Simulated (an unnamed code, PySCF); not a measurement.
# InSiH4Cl at 13 levels of theory: results, times and hardware

InSiH4Cl has 7 atoms, and is taken here as neutral and with spin multiplicity 1. A run at the CCSD(T)/def2-TZVPP level (190 basis functions) finished in 34 s in the unnamed code, on 4 threads of an Arm Neoverse V2.

Neighbour distances: In–Cl 2.41 Å, Si–H 1.48 to 1.49 Å. No bond of normal length joins InCl and SiH4, which come within 3.68 Å. The geometry need not be a minimum. Single points, computed with the unnamed code. Settings: core potential. Hardware for each run: 4 threads of an Arm Neoverse V2.

| Method | Basis | Energy (hartree) | Correlation energy (hartree) | HOMO–LUMO gap (eV) | Wall time | Notes |
| --- | --- | --- | --- | --- | --- | --- |
| LDA | def2-TZVPP (190 functions) | −939.29987 | – | – | 0.65 s |  |
| PBE-D4 | def2-TZVPP (190 functions) | −941.97588 | – | – | 1.1 s |  |
| B97M-V | def2-TZVPP (190 functions) | −942.12612 | – | – | 4.4 s |  |
| r²SCAN-D4 | def2-TZVPP (190 functions) | −942.32591 | – | – | 2.5 s |  |
| B3LYP-D4 | def2-TZVPP (190 functions) | −942.44335 | – | – | 1.4 s |  |
| PBE0-D4 | def2-TZVPP (190 functions) | −942.04122 | – | 5.45 | 1.6 s |  |
| ωB97M-V | def2-TZVPP (190 functions) | −942.20421 | – | – | 5.5 s |  |
| PBE-QIDH | def2-TZVPP (190 functions) | −941.66085 | – | – | 2.9 s | 14 frozen orbitals |
| MP2 | def2-QZVPP (342 functions) | −940.91145 | −0.82034 | – | 7.0 s | 14 frozen orbitals |
| RPA@PBE | def2-TZVPP (190 functions) | −941.00969 | −0.98968 | – | 2.8 s | 14 frozen orbitals |
| CCSD(T) | def2-TZVPP (190 functions) | −940.72819 | −0.66019 | – | 34 s | 14 frozen orbitals |

On like hardware and at like settings, PBE-QIDH/def2-TZVPP took about 2.7 times as long as PBE-D4/def2-TZVPP, RPA@PBE/def2-TZVPP about 2.6 times and CCSD(T)/def2-TZVPP about 32 times. No ratio to PBE-D4/def2-TZVPP is drawn for MP2/def2-QZVPP, since the runs differ in settings.

Another geometry was used too. Neighbour distances: In–Cl 2.32 Å, In–Si 2.60 Å, In–H 1.79 Å, Si–H 1.47 Å. Single points with forces, computed with PySCF 2.14.0. Settings: def2-SVP (82 functions); core potential. Each run used 1 thread of an Intel Xeon at 2.7 GHz.

| Method | Energy (hartree) | Correlation energy (hartree) | HOMO–LUMO gap (eV) | Dipole (D) | Notes |
| --- | --- | --- | --- | --- | --- |
| HF | −939.77311 | – | 10.62 | 3.00 |  |
| PBE0 | −941.74658 | – | 5.53 | 2.71 |  |
| MP2 | −940.09171 | −0.31860 | – | – | 14 frozen orbitals |

The CCSD(T)/def2-TZVPP run was launched with `dft run in.yaml --threads 4 --pin off --events-out ev --progress --plain --max-ram 9574MiB`.

Times are wall-clock times, each measured once on a shared host, where other jobs can slow it. The unnamed code was a development build of December 2026, and later builds may differ in speed. Unless noted, its times include a search for a lower state from other starts. Results belong to these settings; their convergence is not shown here.
